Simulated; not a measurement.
# How long does HSE06 take for In2O3?

The system is a periodic cell of composition In2O3. A run at the HSE06 level (80 atoms, 1×1×1 k mesh) needed 39 s, on one NVIDIA GB300 GPU and 8 threads of an Arm Neoverse V2. Every run below took under a minute.

Cell: 80 atoms, space group P1, edges of 10.161 Å, angles of 90°, 13.12 Å³ per atom. Single points with forces, populations and analysis of states, computed with an electronic-structure code. Settings: a 1×1×1 k mesh; no spin polarisation. Each one ran with one NVIDIA GB300 GPU and 8 threads of an Arm Neoverse V2.
- PBEsol (plane waves to 420 eV with PAW; also stress): 3.8 s; gap 0.35 eV, largest force 8.366 eV/Å
- r²SCAN (plane waves to 500 eV with PAW): 7.4 s; gap 0.86 eV, largest force 8.780 eV/Å
- HSE06 (plane waves to 420 eV with PAW): 39 s; gap 1.79 eV, largest force 8.739 eV/Å

No ratio to PBEsol is drawn for r²SCAN or HSE06, since the runs differ in settings. The gap is 1.44 eV wider with HSE06 than with PBEsol. The forces show that the atoms are well away from equilibrium.

Each time is the wall time of a single run on a shared host, where other jobs can slow it. Other jobs may have used the GPU too. The program was a development build of December 2026, and later builds may differ in speed. Gaps are read on the k mesh, which can miss the band edges. Results belong to these settings; their convergence is not shown here.
